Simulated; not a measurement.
# BiBr3: results and run times by method

The system is a periodic cell of composition BiBr3. A run at the r²SCAN level (4 atoms, 6×6×6 k mesh) took 17 s, on 1 thread of an AMD EPYC 7R43 (Zen 3). Every run below took under a minute.

Starting cell: 4 atoms, edges of 5.134 Å, angles of 90.1°, 33.83 Å³ per atom. Relaxation of cell and atoms, computed with an electronic-structure code. Settings: plane waves to 420 eV with PAW; a 3×3×3 k mesh; no spin polarisation. PBE took 8.2 s on 1 thread of an AMD EPYC 7R43 (Zen 3). Result: relaxed volume 27.45 Å³/atom, gap 0.21 eV.

Another cell: 4 atoms, space group Pm-3m, edges of 5.736 Å, angles of 90°, 47.19 Å³ per atom. Single point with forces and stress, run with an electronic-structure code. Settings: plane waves to 500 eV with PAW; a 6×6×6 k mesh; no spin polarisation. r²SCAN took 17 s on 1 thread of an AMD EPYC 7R43 (Zen 3). Result: gap 1.05 eV, pressure −0.7 GPa.

The r²SCAN run was launched with `dft run input.yaml --threads 1 --pin off --max-ram 2560MiB --backend cpu --events-out ev --progress --plain --runs-dir out`.

Times are wall-clock times, each measured once on a host shared with other jobs, which makes it rough. The times of the program are those of a development build of December 2026. Gaps are read on the k mesh, which can miss the band edges. The results hold for the settings shown, and need not be converged.
